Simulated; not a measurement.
# How long does CCSD(T) take for VCl4?

VCl4 (SMILES [Cl][V]([Cl])([Cl])[Cl]) has 5 atoms, and is taken here as neutral and with spin multiplicity 2. A run at the CCSD(T)/def2-TZVPP level (232 basis functions) needed 31 s, on one NVIDIA H100 GPU and 2 threads of an AMD EPYC 7R13 (Zen 3). Every run below took under five minutes.

Neighbour distances: V–Cl 2.12 Å. Single points, computed with an electronic-structure code. Settings: unrestricted.

| Method | Basis | Energy (hartree) | Correlation energy (hartree) | Wall time | Hardware | Notes |
| --- | --- | --- | --- | --- | --- | --- |
| BLYP-D4 | def2-TZVPP (232 functions) | −2785.14771 | – | 50 s | 2 threads, AMD EPYC 7R13 (Zen 3) |  |
| revPBE-D4 | def2-TZVPP (232 functions) | −2784.67889 | – | 46 s | 2 threads, AMD EPYC 7R13 (Zen 3) |  |
| B97M-V | def2-TZVPP (232 functions) | −2784.38117 | – | 2.5 min | 2 threads, AMD EPYC 7R13 (Zen 3) |  |
| r²SCAN-D4 | def2-TZVPP (232 functions) | −2784.95528 | – | 1.8 min | 2 threads, AMD EPYC 7R13 (Zen 3) | also forces |
| HSE06-D4 | def2-TZVPP (232 functions) | −2784.22636 | – | 85 s | 2 threads, AMD EPYC 7R13 (Zen 3) |  |
| LC-ωPBE | def2-TZVPP (232 functions) | −2784.36051 | – | 52 s | 2 threads, AMD EPYC 7R13 (Zen 3) |  |
| PBE0-D4 | def2-TZVPP (232 functions) | −2784.26473 | – | 76 s | 2 threads, AMD EPYC 7R13 (Zen 3) |  |
| PBE-QIDH | def2-TZVPP (232 functions) | −2783.80444 | – | 92 s | 2 threads, AMD EPYC 7R13 (Zen 3) | 25 frozen orbitals |
| MP2 | def2-QZVPP (373 functions) | −2782.54136 | −1.38737 | 55 s | 1 × NVIDIA H100 + 2 threads, AMD EPYC 7R13 (Zen 3) | 25 frozen orbitals |
| RPA@PBE | def2-TZVPP (232 functions) | −2782.97552 | −2.02800 | 86 s | 2 threads, AMD EPYC 7R13 (Zen 3) | 25 frozen orbitals |
| CCSD(T) | def2-TZVPP (232 functions) | −2782.46904 | −1.38509 | 31 s | 1 × NVIDIA H100 + 2 threads, AMD EPYC 7R13 (Zen 3) | 25 frozen orbitals |

No ratio to BLYP-D4/def2-TZVPP is drawn for the higher levels, because of different hardware or settings or searches for a lower state.

The CCSD(T)/def2-TZVPP run was launched with `dft run in.yaml --threads 2 --pin off --events-out ev --progress --plain --max-ram 32768MiB --backend cuda --devices 0, --max-vram 18GiB`.

Each time is the wall time of a single run on a host shared with other jobs, which makes it rough. Other jobs may have used the GPU too. The times of the program are those of a development build of December 2026. Unless noted, its times include a search for a lower state from other starts. Results belong to these settings; their convergence is not shown here.
